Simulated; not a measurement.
# How long does PBE0 take for CH2ClSi?

CH2ClSi has 5 atoms, and is taken here with a charge of +1 and with spin multiplicity 3, which need not be its ground state. A run at the PBE0/def2-TZVPD level (144 basis functions) finished in 3.0 s, on 2 threads of an Arm Neoverse V2. Every run below took under ten seconds.

Neighbour distances: Si–Cl 2.21 Å, C–Cl 1.87 Å, Si–C 1.88 Å, C–H 1.09 Å. Single point, run with an electronic-structure code. Settings: def2-TZVPD (144 functions); unrestricted. PBE0 took 3.0 s on 2 threads of an Arm Neoverse V2. Result: energy −788.28472 hartree.

Another geometry was used too. Neighbour distances: Si–Cl 2.37 Å, C–Cl 1.83 Å, Si–C 1.90 Å, C–H 1.09 Å. Single point, computed with an electronic-structure code. Settings: def2-SVP (60 functions); unrestricted; no search from other starts. r²SCAN-D4 took 1.3 s on 2 threads of an Arm Neoverse V2. Result: energy −788.21746 hartree.

The PBE0/def2-TZVPD run was launched with `dft run input.yaml --threads 2 --pin off --max-ram 4350MiB --events-out events.jsonl --progress --plain --runs-dir runs`.

Each time is the wall time of a single run on a host shared with other jobs, which makes it rough. The program was a development build of December 2026, and later builds may differ in speed. Unless noted, its times include a search for a lower state from other starts. The results hold for the settings shown, and need not be converged.
